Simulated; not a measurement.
# Timings for C2H6ClMoNO: HF and r²SCAN

C2H6ClMoNO has 12 atoms, and is taken here as neutral and with spin multiplicity 3, which need not be its ground state. A run at the r²SCAN-D4/def2-SVP level (135 basis functions) needed 12 s, on 2 threads of an Arm Neoverse V2. Every run below took under a minute.

Neighbour distances include: Mo–Cl 2.15 Å, Mo–N 1.74 Å, Mo–C 1.90 to 2.16 Å, O–H 0.96 to 0.97 Å. No bond of normal length joins C2H4ClMoN and H2O, which come within 2.27 Å. Single points, run with an electronic-structure code. Settings: unrestricted. Hardware for each run: 2 threads of an Arm Neoverse V2.

| Method | Basis | Energy (hartree) | Wall time | Notes |
| --- | --- | --- | --- | --- |
| r²SCAN-D4 | def2-SVP (135 functions) | −737.70824 | 12 s | no search from other starts; core potential |
| HF | STO-3G (62 functions) | −4596.38974 | 18 s |  |

No ratio is drawn from the two times, since the runs differ in settings. ⟨S²⟩ of the unrestricted determinant reaches 3.37, against 2.00 for a pure spin state.

The r²SCAN-D4/def2-SVP run was launched with `dft run input.yaml --threads 2 --pin off --max-ram 6090MiB --events-out events.jsonl --progress --plain --runs-dir runs`.

Each time is the wall time of a single run on a shared host, where other jobs can slow it. The times of the program are those of a development build of December 2026. Unless noted, its times include a search for a lower state from other starts. Results belong to these settings; their convergence is not shown here.
